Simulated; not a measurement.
# The cost of calculations on GaB2H6O2

GaB2H6O2 has 11 atoms, and is taken here with a charge of +1 and with spin multiplicity 1. A run at the r²SCAN-D4/def2-SVP level (118 basis functions) finished in 2.1 s, on 2 threads of an Arm Neoverse V2. Every run below took under ten seconds.

Neighbour distances: Ga–O 2.23 Å, B–O 1.29 to 1.30 Å, O–H 0.97 Å, B–H 1.17 to 1.21 Å. No bond of normal length joins B2H4O and GaH2O, which come within 2.18 Å. Single points, computed with an electronic-structure code. Each one ran with 2 threads of an Arm Neoverse V2.

| Method | Basis | Energy (hartree) | HOMO–LUMO gap (eV) | Wall time | Notes |
| --- | --- | --- | --- | --- | --- |
| r²SCAN-D4 | def2-SVP (118 functions) | −2127.90032 | 4.48 | 2.1 s | no search from other starts |
| HF | STO-3G (44 functions) | −2100.65770 | – | 1.1 s |  |

No ratio is drawn from the two times, since the runs differ in settings.

The r²SCAN-D4/def2-SVP run was launched with `dft run input.yaml --threads 2 --pin off --max-ram 4350MiB --events-out events.jsonl --progress --plain --runs-dir runs`.

Each time is the wall time of a single run on a host shared with other jobs, which makes it rough. The program was a development build of December 2026, and later builds may differ in speed. Unless noted, its times include a search for a lower state from other starts. Results belong to these settings; their convergence is not shown here.
